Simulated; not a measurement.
What PBE and r²SCAN cost for Be2ZnO3

The system is a crystal of composition Be2ZnO3. A run at the r²SCAN level (6 atoms, 10×10×10 k mesh) finished in 29 s, on 1 thread of an Intel Xeon Platinum 8488C (Sapphire Rapids).

Cell: 6 atoms, space group Imm2, edges of 4.999 Å, angles of 147°, 60.2° and 131.1°, 8.46 Å³ per atom. Single points with forces and stress, run with an electronic-structure code. Settings: a 10×10×10 k mesh; no spin polarisation. Each run used 1 thread of an Intel Xeon Platinum 8488C (Sapphire Rapids).

Method  Basis        Gap (eV)  Pressure (GPa)  Largest force (eV/Å)  Wall time  Notes
PBE     PAW, 420 eV  3.19      0.0             0.005                 2.3 min    also bands on a path, DOS, Bader charges, populations and fields on a grid
r²SCAN  PAW, 500 eV  3.76      −5.7            0.194                 29 s

No cost ratio is given, since the runs differ in settings.

The r²SCAN run was launched with:
    dft run input.yaml --threads 1 --pin off --max-ram 2560MiB --backend cpu --events-out ev --progress --plain --runs-dir out

Each time is the wall time of a single run on a host shared with other jobs, which makes it rough. The program was a development build of December 2026, and later builds may differ in speed. Gaps are read on the k mesh, which can miss the band edges. Results belong to these settings; their convergence is not shown here.
